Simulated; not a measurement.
# How long does PBE0 take for Cd12H32Se12?

Cd12H32Se12 has 56 atoms, and is taken here with a charge of −1 and with spin multiplicity 2. A run at the PBE0-D4/def2-SVP level (916 basis functions) took 34 s, on one NVIDIA H100 GPU and 11 threads of an AMD EPYC 7R13 (Zen 3).

Neighbour distances include: Cd–Cd 3.49 Å, Cd–Se 2.46 to 3.25 Å, Cd–H 1.69 to 1.89 Å, Se–H 1.49 to 1.50 Å. No bond of normal length joins its 5 pieces, which come within 2.36 Å. Single points, computed with an electronic-structure code. Settings: def2-SVP (916 functions); unrestricted; no search from other starts; density fitting; core potential. Hardware for each run: one NVIDIA H100 GPU and 11 threads of an AMD EPYC 7R13 (Zen 3).
- PBE-D4 (started from an earlier run): 15 s; energy −30843.20335 hartree
- B97M-V (started from an earlier run): 24 s; energy −30842.25095 hartree
- PBE0-D4: 34 s; energy −30844.06261 hartree

No ratio to PBE-D4 is drawn for B97M-V or PBE0-D4, because of different settings or a start from an earlier run.

The PBE0-D4 run was launched with `dft run in.yaml --threads 11 --pin off --events-out ev --progress --plain --max-ram 174080MiB --backend cuda --devices 0, --max-vram 75GiB`.

Times are wall-clock times, each measured once on a host shared with other jobs, which makes it rough. The program was a development build of December 2026, and later builds may differ in speed. The results hold for the settings shown, and need not be converged.
